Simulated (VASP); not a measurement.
Timings for CuPb: PBE, HSE06 and more

The system is a crystal of composition CuPb. A run at the HSE06 level (2 atoms, 5×5×4 k mesh) took 12 min in VASP, with 1 MPI rank on an Intel Xeon.

Starting cell: 2 atoms, space group P-6m2, edges of 3.515, 3.515 and 3.429 Å, angles of 90°, 90° and 120°, 18.34 Å³ per atom. Relaxations of cell and atoms, computed with VASP 6.6.1. Settings: plane waves to 600 eV with PAW (Cu, Pb_d); a 9×9×8 k mesh; no spin polarisation. Hardware for each run: 1 MPI rank on an Intel Xeon 6975P-C (Granite Rapids).

Method  Relaxed volume (Å³/atom)  Gap (eV)  Wall time
PBE     22.39                     none      4.0 min
r²SCAN  21.59                     none      14 min

No ratio is drawn from the two times, since the runs differ in settings. The cell relaxes to 21.59 Å³ per atom with r²SCAN, against 22.39 with PBE.

The cell is the same as at the start above. Single points with forces and stress, computed with VASP 6.6.1. Settings: plane waves to 520 eV with PAW (Cu, Pb_d); no spin polarisation.

Method  k mesh  Gap (eV)  Pressure (GPa)  Wall time  Hardware
PBE     9×9×8   none      19.4            22 s       1 MPI rank, Intel Xeon 6975P-C (Granite Rapids)
HSE06   5×5×4   none      16.4            12 min     1 MPI rank, Intel Xeon

No cost ratio is given, since the runs differ in hardware and settings. The time of HSE06 includes a first step with PBE, which took 7.5 s.

Each step of the HSE06 run was launched with:
    mpirun -np 1 vasp_std > vasp.out

Times are wall-clock times, each measured once on a shared host, where other jobs can slow it. The 5×5×4 mesh is coarse, and a denser one would cost more. The results hold for the settings shown, and need not be converged.
